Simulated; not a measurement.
# The cost of calculations on VH12SO5

VH12SO5 has 19 atoms, and is taken here with a charge of +1 and with spin multiplicity 5, which need not be its ground state. A run at the PBE0-D4/def2-TZVP level (309 basis functions) needed 55 s, on 4 threads of an Arm Neoverse N1. Every run below took under a minute.

Neighbour distances: V–S 2.58 Å, V–O 2.13 Å, S–H 1.36 Å, O–H 0.97 Å. Single points, computed with an electronic-structure code. Settings: def2-TZVP (309 functions); unrestricted; no search from other starts. Hardware for each run: 4 threads of an Arm Neoverse N1.
- PBE-D4 (started from an earlier run): 22 s; energy −1724.76186 hartree
- r²SCAN-D4 (started from an earlier run): 40 s; energy −1725.32559 hartree
- PBE0-D4: 55 s; energy −1724.81706 hartree

No ratio to PBE-D4 is drawn for r²SCAN-D4 or PBE0-D4, because of different settings or a start from an earlier run.

The PBE0-D4 run was launched with `dft run in.yaml --threads 4 --pin off --events-out ev --progress --plain --max-ram 9574MiB`.

Each time is the wall time of a single run on a shared host, where other jobs can slow it. The times of the program are those of a development build of December 2026. The results hold for the settings shown, and need not be converged.
